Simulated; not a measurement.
# How long does r²SCAN take for CHAgN?

CHAgN (SMILES [CH]=[N][Ag]) has 4 atoms, and is taken here as neutral and with spin multiplicity 2. A run at the r²SCAN-D4/def2-SVP level (64 basis functions) took 1.5 s, on 2 threads of an Arm Neoverse V2.

Neighbour distances: Ag–N 2.22 Å, C–N 1.17 Å, C–H 1.06 Å. Single points, run with an electronic-structure code. Settings: unrestricted. Hardware for each run: 2 threads of an Arm Neoverse V2.
- r²SCAN-D4 (def2-SVP, 64 functions; no search from other starts; core potential): 1.5 s; energy −240.27821 hartree
- HF (STO-3G, 38 functions): 4.2 s; energy −5238.21218 hartree

No ratio is drawn from the two times, since the runs differ in settings. ⟨S²⟩ of the unrestricted determinant reaches 1.23, against 0.75 for a pure spin state.

The r²SCAN-D4/def2-SVP run was launched with `dft run input.yaml --threads 2 --pin off --max-ram 4350MiB --events-out events.jsonl --progress --plain --runs-dir runs`.

Each time is the wall time of a single run on a shared host, where other jobs can slow it. The program was a development build of December 2026, and later builds may differ in speed. Unless noted, its times include a search for a lower state from other starts. The results hold for the settings shown, and need not be converged.
